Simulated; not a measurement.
# BSi2H4F2: results and run times by method

BSi2H4F2 has 9 atoms, and is taken here with a charge of +1 and with spin multiplicity 1. A run at the CCSD(T)/def2-SVP level (98 basis functions) finished in 22 s, on 1 thread of an AMD EPYC (Zen 3). Every run below took under a minute.

Neighbour distances include: Si–Si 2.36 Å, Si–F 1.58 to 2.01 Å, B–Si 2.05 Å, B–F 1.43 Å. Single points, run with an electronic-structure code. Each run used 1 thread of an AMD EPYC (Zen 3).

| Method | Basis | Energy (hartree) | Correlation energy (hartree) | Wall time | Notes |
| --- | --- | --- | --- | --- | --- |
| MP2 | def2-TZVPP (233 functions) | −804.48925 | −0.80682 | 21 s | 13 frozen orbitals |
| CCSD(T) | def2-SVP (98 functions) | −803.86851 | −0.68374 | 22 s | 13 frozen orbitals |

No cost ratio is given, since the runs differ in settings.

The CCSD(T)/def2-SVP run was launched with `dft run input.yaml --threads 1 --pin off --max-ram 2610MiB --events-out events.jsonl --progress --plain --runs-dir runs`.

Times are wall-clock times, each measured once on a host shared with other jobs, which makes it rough. The times of the program are those of a development build of December 2026. Unless noted, its times include a search for a lower state from other starts. Results belong to these settings; their convergence is not shown here.
